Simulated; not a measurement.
# Timings for C2HBeO: r²SCAN, CCSD(T) and more

C2HBeO (SMILES [Be][CH]=C=O) has 5 atoms, and is taken here as neutral and with spin multiplicity 2. A run at the CCSD(T)/def2-TZVP level (118 basis functions) finished in 2.1 min, on 1 thread of an AMD EPYC (Zen 3).

Neighbour distances: C–O 1.18 Å, C–C 1.33 Å, Be–C 1.66 Å, C–H 1.10 Å. Single points, run with an electronic-structure code. Settings: unrestricted. Each run used 1 thread of an AMD EPYC (Zen 3).

| Method | Basis | Energy (hartree) | Correlation energy (hartree) | Dipole (D) | Wall time | Notes |
| --- | --- | --- | --- | --- | --- | --- |
| PBE0 | def2-TZVPD (145 functions) | −166.56687 | – | 1.50 | 17 s | also forces |
| CCSD(T) | def2-TZVP (118 functions) | −166.43321 | −0.61418 | – | 2.1 min | 3 frozen orbitals |

No ratio is drawn from the two times, since the runs differ in settings.

Another geometry was used too. Neighbour distances: C–O 1.17 Å, C–C 1.28 Å, Be–C 1.69 Å, C–H 1.07 Å. Single point, run with an electronic-structure code. Settings: def2-SVP (56 functions); unrestricted; no search from other starts. r²SCAN-D4 took 5.1 s on 1 thread of an AMD EPYC (Zen 3). Result: energy −166.48114 hartree.

The CCSD(T)/def2-TZVP run was launched with `dft run input.yaml --threads 1 --pin off --max-ram 2610MiB --events-out events.jsonl --progress --plain --runs-dir runs`.

Each time is the wall time of a single run on a host shared with other jobs, which makes it rough. The times of the program are those of a development build of December 2026. Unless noted, its times include a search for a lower state from other starts. Results belong to these settings; their convergence is not shown here.
